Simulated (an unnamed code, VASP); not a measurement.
# The cost of calculations on Pb32Se33

The system is a supercell of composition Pb32Se33. A run at the HSE06 level (65 atoms, 1×1×1 shifted k mesh) took 58 s in the unnamed code, on one NVIDIA GB200 GPU and 8 threads of an Arm Neoverse V2.

Cell: 65 atoms, edges of 12.200 Å, angles of 90°, 27.94 Å³ per atom. Single point with forces, populations and analysis of states, computed with the unnamed code. Settings: plane waves to 420 eV with PAW; a 1×1×1 shifted k mesh; no spin polarisation; symmetry off. HSE06 took 58 s on one NVIDIA GB200 GPU and 8 threads of an Arm Neoverse V2. Result: gap 1.57 eV, largest force 0.139 eV/Å.

Cell: 65 atoms, edges of 12.200 Å, angles of 90°, 27.94 Å³ per atom. Its atoms' positions may differ from those above. Single point with forces and stress, computed with VASP 6.6.1. Settings: plane waves to 520 eV with PAW (Pb_d, Se); a 1×1×1 shifted k mesh; no spin polarisation; symmetry off. PBEsol result: gap 0.87 eV, pressure 1.2 GPa, largest force 0.169 eV/Å.

The HSE06 run was launched with `dft run in.yaml --threads 8 --pin off --max-ram 118750MiB --runs-dir r --events-out ev --progress --plain --backend cuda --devices 0, --max-vram 170GiB`.

Each time is the wall time of a single run on a host shared with other jobs, which makes it rough. Other jobs may have used the GPU too. The times of the unnamed code are those of a development build of December 2026. Gaps lie between the cell's highest filled and lowest empty level on the k mesh. Results belong to these settings; their convergence is not shown here.
